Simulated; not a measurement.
# What PBE and CCSD(T) cost for Si2H6OCl2F2

Si2H6OCl2F2 has 13 atoms, and is taken here as neutral and with spin multiplicity 1. A run at the CCSD(T)/def2-TZVPP level (345 basis functions) finished in 12 s, on one NVIDIA H100 GPU and 4 threads of an AMD EPYC 7R13 (Zen 3).

Neighbour distances include: Si–Cl 2.06 to 2.10 Å, Si–F 1.73 to 1.86 Å, Si–O 1.63 Å, Si–H 1.48 to 1.73 Å. The geometry comes from a search for a transition state. Single points, computed with an electronic-structure code.

| Method | Basis | Energy (hartree) | Correlation energy (hartree) | HOMO–LUMO gap (eV) | Wall time | Hardware | Notes |
| --- | --- | --- | --- | --- | --- | --- | --- |
| LDA | def2-TZVPP (345 functions) | −1771.11672 | – | – | 8.5 s | 1 × NVIDIA H100 + 4 threads, AMD EPYC 7R13 (Zen 3) |  |
| PBE-D4 | def2-TZVPP (345 functions) | −1777.29541 | – | – | 7.0 s | 1 × NVIDIA H100 + 4 threads, AMD EPYC 7R13 (Zen 3) |  |
| B97M-V | def2-TZVPP (345 functions) | −1777.75424 | – | – | 6.0 s | 1 × NVIDIA H100 + 4 threads, AMD EPYC 7R13 (Zen 3) |  |
| r²SCAN-D4 | def2-TZVPP (345 functions) | −1778.01152 | – | – | 8.0 s | 1 × NVIDIA H100 + 4 threads, AMD EPYC 7R13 (Zen 3) |  |
| HF | STO-3G (57 functions) | −1753.80130 | – | – | 0.35 s | 4 threads, AMD EPYC 7R13 (Zen 3) |  |
| B3LYP-D4 | def2-TZVPP (345 functions) | −1778.32668 | – | – | 5.5 s | 1 × NVIDIA H100 + 4 threads, AMD EPYC 7R13 (Zen 3) |  |
| PBE0-D4 | def2-TZVPP (345 functions) | −1777.42383 | – | 7.19 | 6.0 s | 1 × NVIDIA H100 + 4 threads, AMD EPYC 7R13 (Zen 3) |  |
| ωB97M-V | def2-TZVPP (345 functions) | −1778.06926 | – | – | 11 s | 1 × NVIDIA H100 + 4 threads, AMD EPYC 7R13 (Zen 3) |  |
| B2PLYP | def2-TZVPP (345 functions) | −1777.57595 | – | – | 7.5 s | 1 × NVIDIA H100 + 4 threads, AMD EPYC 7R13 (Zen 3) | 23 frozen orbitals |
| MP2 | def2-QZVPP (631 functions) | −1776.01845 | −1.56105 | – | 8.5 s | 1 × NVIDIA H100 + 4 threads, AMD EPYC 7R13 (Zen 3) | 23 frozen orbitals |
| RPA@PBE | def2-TZVPP (345 functions) | −1776.58068 | −2.28514 | – | 8.0 s | 1 × NVIDIA H100 + 4 threads, AMD EPYC 7R13 (Zen 3) | 23 frozen orbitals |
| CCSD(T) | def2-TZVPP (345 functions) | −1775.94136 | −1.54081 | – | 12 s | 1 × NVIDIA H100 + 4 threads, AMD EPYC 7R13 (Zen 3) | 23 frozen orbitals |

No ratio to PBE-D4/def2-TZVPP is drawn for the higher levels, because of different settings or a GPU on a shared host.

The CCSD(T)/def2-TZVPP run was launched with `dft run in.yaml --threads 4 --pin off --events-out ev --progress --plain --max-ram 66560MiB --backend cuda --devices 0, --max-vram 37GiB`.

Each time is the wall time of a single run on a shared host, where other jobs can slow it. Other jobs may have used the GPU too. The times of the program are those of a development build of December 2026. Unless noted, its times include a search for a lower state from other starts. Results belong to these settings; their convergence is not shown here.
